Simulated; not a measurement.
# GaSi47C47 at 3 levels of theory: results, times and hardware

The system is a supercell of composition GaSi47C47. A run at the HSE06 level (95 atoms, 1×1×1 shifted k mesh) needed 3.9 min, on 8 threads of an Intel Xeon 6975P-C (Granite Rapids), building on an earlier run. Every run below took under five minutes.

Cell: 95 atoms, edges of 10.718, 10.718 and 10.129 Å, angles of 90°, 90° and 120°, 10.61 Å³ per atom. Single points with forces, run with an electronic-structure code. Settings: spin-polarised; total moment held.
- PBE (plane waves to 420 eV with PAW (an earlier set); 2×2×2 shifted mesh; started from an earlier run; also populations, field gradients and analysis of states): 42 s on 8 threads of an Intel Xeon 6975P-C (Granite Rapids); gap 0.50 eV, largest force 0.067 eV/Å, net moment 1.00 μB
- r²SCAN (plane waves to 500 eV with PAW (an earlier set); 1×1×1 shifted mesh): 21 s on 8 threads of an Intel Xeon 6975P-C (Granite Rapids); gap 0.94 eV, largest force 0.161 eV/Å, net moment 1.00 μB
- HSE06 (plane waves to 420 eV with PAW (an earlier set); 1×1×1 shifted mesh; started from an earlier run; also populations, field gradients and analysis of states): 3.9 min on 8 threads of an Intel Xeon 6975P-C (Granite Rapids); largest force 0.245 eV/Å
- HSE06 (plane waves to 420 eV with PAW (an earlier set); 1×1×1 shifted mesh; started from an earlier run; also populations, field gradients and analysis of states): 50 s on one NVIDIA H100 GPU and 4 threads of an AMD EPYC 7R13 (Zen 3); largest force 0.245 eV/Å

No ratio to PBE is drawn for r²SCAN, HSE06 (CPU) or HSE06 (GPU), since the runs differ in hardware or settings. At one k point in this cell, the results of HSE06 (CPU) and HSE06 (GPU) may be off.

The HSE06 (CPU) run was launched with `dft run input.yaml --threads 8 --pin off --max-ram 19783MiB --backend cpu --events-out ev --progress --plain --runs-dir out`.

Each time is the wall time of a single run on a shared host, where other jobs can slow it. Other jobs may have used the GPU too. The times of the program are those of a development build of December 2026. With spin, its times can include a search for a lower state. Gaps lie between the cell's highest filled and lowest empty level on the k mesh. Results belong to these settings; their convergence is not shown here.
